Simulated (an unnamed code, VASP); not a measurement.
# What PBE and G₀W₀@PBE cost for WN2

The system is a crystal of composition WN2. A run at the G₀W₀@PBE level (3 atoms, 5×5×3 k mesh) finished in 82 s in the unnamed code, on 4 threads of an Intel Xeon at 2.5 GHz (Skylake/Cascade Lake).

Cell: 3 atoms, space group P-6m2, edges of 2.916, 2.916 and 3.901 Å, angles of 90°, 90° and 120°, 9.58 Å³ per atom. Single points, computed with the unnamed code. Settings: no spin polarisation.

| Method | Basis | k mesh | Gap (eV) | Pressure (GPa) | Largest force (eV/Å) | Wall time | Hardware | Notes |
| --- | --- | --- | --- | --- | --- | --- | --- | --- |
| PBE | PAW, 420 eV | 6×6×4 | 1.27 | 3.4 | 0.013 | 2.8 s | 1 thread, Intel Xeon at 2.5 GHz (Skylake/Cascade Lake) | also forces and stress |
| r²SCAN | PAW, 500 eV | 10×10×7 | 1.71 | −2.5 | 0.074 | 6.6 s | 2 threads, Intel Xeon at 2.7 GHz | also forces, stress and bands on a path |
| HSE06 | PAW, 420 eV | 9×9×4 | 1.65 | −8.3 | 0.002 | 35 s | 1 × NVIDIA H100 + 2 threads, AMD EPYC 7R13 (Zen 3) | also forces, stress, bands on a path and fields on a grid |
| PBE0 | PAW, 420 eV | 9×9×4 | 2.27 | −8.2 | 0.000 | 30 s | 1 × NVIDIA H100 + 2 threads, AMD EPYC 7R13 (Zen 3) | also forces, stress and bands on a path |
| G₀W₀@HSE06 | PAW, 420 eV | 6×6×4 | 1.63 | – | – | 23 s | 1 × NVIDIA H100 + 2 threads, AMD EPYC 7R13 (Zen 3) | 85 empty bands; screening to 120 eV; contour deformation |
| G₀W₀@PBE | PAW, 500 eV | 5×5×3 | 2.92 | – | – | 82 s | 4 threads, Intel Xeon at 2.5 GHz (Skylake/Cascade Lake) | 179 empty bands; screening to 300 eV; contour deformation |
| G₀W₀@PBEsol | PAW, 420 eV | 6×6×4 | 1.59 | – | – | 20 s | 1 × NVIDIA H100 + 2 threads, AMD EPYC 7R13 (Zen 3) | 212 empty bands; screening to 220 eV; contour deformation |

No ratio to PBE is drawn for the higher levels, since the runs differ in hardware and settings. The 1.63 eV of G₀W₀@HSE06 is a quasiparticle gap; its starting point has 1.66 eV.

The cell is the same as above. Single points, run with VASP 6.6.1. Settings: no spin polarisation.

| Method | Basis | k mesh | Gap (eV) | Pressure (GPa) | Largest force (eV/Å) | Hardware | Notes |
| --- | --- | --- | --- | --- | --- | --- | --- |
| PBE | PAW (N_GW, W_sv_GW), 450 eV | 5×5×4 | 1.87 | – | 0.042 | 1 MPI rank, AMD EPYC 7R13 (Zen 3) | also forces and stress |
| r²SCAN | PAW (N, W_sv), 520 eV | 9×9×6 | 1.36 | −0.1 | 0.002 | 1 MPI rank, AMD EPYC 9R14 (Zen 4) | also forces and stress |
| G₀W₀@PBE | PAW (N_GW, W_sv_GW), 450 eV | 5×5×4 | 2.43 | – | – | 1 MPI rank, AMD EPYC 7R13 (Zen 3) | 189 bands; screening to 150 eV; PRECFOCK = Fast |
| QSGW₀@PBE | PAW (N_GW, W_sv_GW), 450 eV | 5×5×3 | 3.08 | – | – | 1 MPI rank, Intel Xeon Platinum 8488C (Sapphire Rapids) | 131 bands; screening to 150 eV; 4 iterations; PRECFOCK = Fast |

The 2.43 eV of G₀W₀@PBE is a quasiparticle gap; its starting point has 1.87 eV.

Starting cell: 3 atoms, space group P-6m2, edges of 2.914, 2.914 and 3.906 Å, angles of 90°, 90° and 120°, 9.58 Å³ per atom. Relaxations at fixed volume, run with the unnamed code. Settings: a 10×10×6 k mesh; no spin polarisation. Each one ran with 4 threads of an Arm Neoverse V1.

| Method | Basis | Gap (eV) | Wall time |
| --- | --- | --- | --- |
| revPBE | PAW, 420 eV | 1.35 | 4.8 s |
| r²SCAN-D4 | PAW, 500 eV | 1.53 | 9.9 s |

No cost ratio is given, since the runs differ in settings.

Starting cell: 3 atoms, space group P-6m2, edges of 2.910, 2.910 and 3.893 Å, angles of 90°, 90° and 120°, 9.52 Å³ per atom. Relaxation of cell and atoms, computed with VASP 6.6.1. Settings: plane waves to 600 eV with PAW (N, W_sv); a 6×6×4 k mesh; no spin polarisation. HSE06 result: relaxed volume 9.40 Å³/atom, gap 1.67 eV.

The G₀W₀@PBE (unnamed code) run was launched with `dft run input.yaml --threads 4 --pin off --max-ram 12288MiB --backend cpu --events-out ev --progress --plain --runs-dir out`.

Times are wall-clock times, each measured once on a host shared with other jobs, which makes it rough. Other jobs may have used the GPU too. The times of the unnamed code are those of a development build of December 2026. Gaps are read on the k mesh, which can miss the band edges. Results belong to these settings; their convergence is not shown here.
